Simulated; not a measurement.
# AlSi17N24H at 3 levels of theory: results, times and hardware

The system is a supercell of composition AlSi17N24H. A run at the HSE06 level (43 atoms, 1×1×1 shifted k mesh) took 29 s, on 8 threads of an Arm Neoverse V1, building on an earlier run. Every run below took under a minute.

Cell: 43 atoms, edges of 7.663, 7.663 and 8.778 Å, angles of 90°, 90° and 120°, 10.38 Å³ per atom. Single points with forces, computed with an electronic-structure code. Settings: no spin polarisation. Each one ran with 8 threads of an Arm Neoverse V1.

| Method | Basis | k mesh | Gap (eV) | Largest force (eV/Å) | Wall time | Notes |
| --- | --- | --- | --- | --- | --- | --- |
| PBE | PAW (an earlier set), 420 eV | 2×2×2 shifted | 4.87 | 0.168 | 9.7 s | started from an earlier run; also populations and analysis of states |
| r²SCAN | PAW (an earlier set), 500 eV | 1×1×1 shifted | 5.78 | 0.307 | 5.8 s |  |
| HSE06 | PAW (an earlier set), 420 eV | 1×1×1 shifted | 6.64 | 0.383 | 29 s | started from an earlier run; also populations and analysis of states |

No ratio to PBE is drawn for r²SCAN or HSE06, since the runs differ in settings.

The HSE06 run was launched with `dft run input.yaml --threads 8 --pin off --max-ram 18841MiB --backend cpu --events-out ev --progress --plain --runs-dir out`.

Each time is the wall time of a single run on a host shared with other jobs, which makes it rough. The times of the program are those of a development build of December 2026. Gaps lie between the cell's highest filled and lowest empty level on the k mesh. The 1×1×1 mesh is coarse, and a denser one would cost more. The results hold for the settings shown, and need not be converged.
